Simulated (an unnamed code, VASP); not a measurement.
# The cost of calculations on Zn4Al4As4S4

The system is an interface cell of composition Zn4Al4As4S4. A run at the HSE06 level (16 atoms, 6×4×2 k mesh) took 6.0 min in the unnamed code, on 4 threads of an Arm Neoverse V2.

Cell: 16 atoms, edges of 4.050, 5.728 and 15.585 Å, angles of 90°. Single points with fields on a grid, computed with the unnamed code. Settings: no spin polarisation. Each run used 4 threads of an Arm Neoverse V2.
- r²SCAN (plane waves to 500 eV with PAW (an earlier set); 6×6×2 mesh; also forces): 73 s; gap 1.63 eV, largest force 0.067 eV/Å
- HSE06 (plane waves to 420 eV with PAW (an earlier set); 6×4×2 mesh): 6.0 min; gap 2.01 eV

No ratio is drawn from the two times, since the runs differ in settings.

The cell is the same as above. Single points with forces and stress, computed with VASP 6.6.1. Settings: a 6×6×2 k mesh; no spin polarisation. Each run used 1 MPI rank on an Intel Xeon.
- PBE (plane waves to 400 eV with PAW (Al, As, S, Zn); also fields on a grid): gap 1.13 eV, largest force 0.018 eV/Å
- r²SCAN (plane waves to 440 eV with PAW (Al, As, S, Zn)): gap 1.63 eV, largest force 0.094 eV/Å

The HSE06 run was launched with `dft run input.yaml --threads 4 --pin off --max-ram 12288MiB --backend cpu --events-out ev --progress --plain --runs-dir out`.

Each time is the wall time of a single run on a shared host, where other jobs can slow it. The unnamed code was a development build of December 2026, and later builds may differ in speed. Gaps lie between the cell's highest filled and lowest empty level on the k mesh. Results belong to these settings; their convergence is not shown here.
